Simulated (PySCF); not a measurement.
# How long does B3LYP take for C3H2ErN3OS3?

C3H2ErN3OS3 has 13 atoms, and is taken here as neutral and with spin multiplicity 1. A run at the B3LYP level (195 basis functions) needed 15 s in PySCF, on 4 threads of an Arm Neoverse V2, building on an earlier run. Every run below took under a minute.

Neighbour distances include: Er–O 2.34 Å, Er–N 2.17 to 2.18 Å, C–S 1.58 Å, C–N 1.20 Å. Single points with forces, computed with PySCF 2.14.0. Settings: Er lcecp-1-SVP with ECP57, N def2-SVP, C def2-SVP, S def2-SVP, O def2-SVP, H def2-SVP (195 functions); density fitting; 11 f electrons in the core, outside the multiplicity; started from an earlier run. Each one ran with 4 threads of an Arm Neoverse V2.

| Method | Energy (hartree) | HOMO–LUMO gap (eV) | Dipole (D) | Wall time |
| --- | --- | --- | --- | --- |
| r²SCAN | −1587.16734 | 4.11 | 6.68 | 18 s |
| B3LYP | −1587.47176 | 4.74 | 6.65 | 15 s |

No cost ratio is given, because of a start from an earlier run.

The B3LYP run was launched with `OMP_NUM_THREADS=4 python run.py`.

Times are wall-clock times, each measured once on a shared host, where other jobs can slow it. Results belong to these settings; their convergence is not shown here.
